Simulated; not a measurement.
# The cost of calculations on C4H7ClGe

C4H7ClGe (SMILES C=C[C]([GeH3])=CCl) has 13 atoms, and is taken here as neutral and with spin multiplicity 1. A run at the CCSD(T)/def2-SVP level (141 basis functions) took 15 s, on 2 threads of an Intel Xeon 6975P-C (Granite Rapids). Every run below took under a minute.

Neighbour distances include: Ge–C 1.97 Å, C–Cl 1.75 Å, C–C 1.34 to 1.46 Å, Ge–H 1.54 Å. Single points, computed with an electronic-structure code. Hardware for each run: 2 threads of an Intel Xeon 6975P-C (Granite Rapids).
- MP2 (def2-TZVPP, 312 functions; 18 frozen orbitals): 11 s; energy −2691.52782 hartree, correlation energy −1.09782 hartree
- CCSD(T) (def2-SVP, 141 functions; 18 frozen orbitals): 15 s; energy −2690.82642 hartree, correlation energy −0.99030 hartree

No ratio is drawn from the two times, since the runs differ in settings.

Another geometry was used too. Neighbour distances include: Ge–C 1.97 Å, C–Cl 1.71 Å, C–C 1.33 to 1.45 Å, Ge–H 1.49 to 1.50 Å. Single point, run with an electronic-structure code. Settings: def2-SVP (141 functions); no search from other starts. r²SCAN-D4 took 1.7 s on 2 threads of an Intel Xeon 6975P-C (Granite Rapids). Result: energy −2693.13212 hartree, HOMO–LUMO gap 4.06 eV.

The CCSD(T)/def2-SVP run was launched with `dft run input.yaml --threads 2 --pin off --max-ram 5220MiB --events-out events.jsonl --progress --plain --runs-dir runs`.

Times are wall-clock times, each measured once on a shared host, where other jobs can slow it. The times of the program are those of a development build of December 2026. Unless noted, its times include a search for a lower state from other starts. Results belong to these settings; their convergence is not shown here.
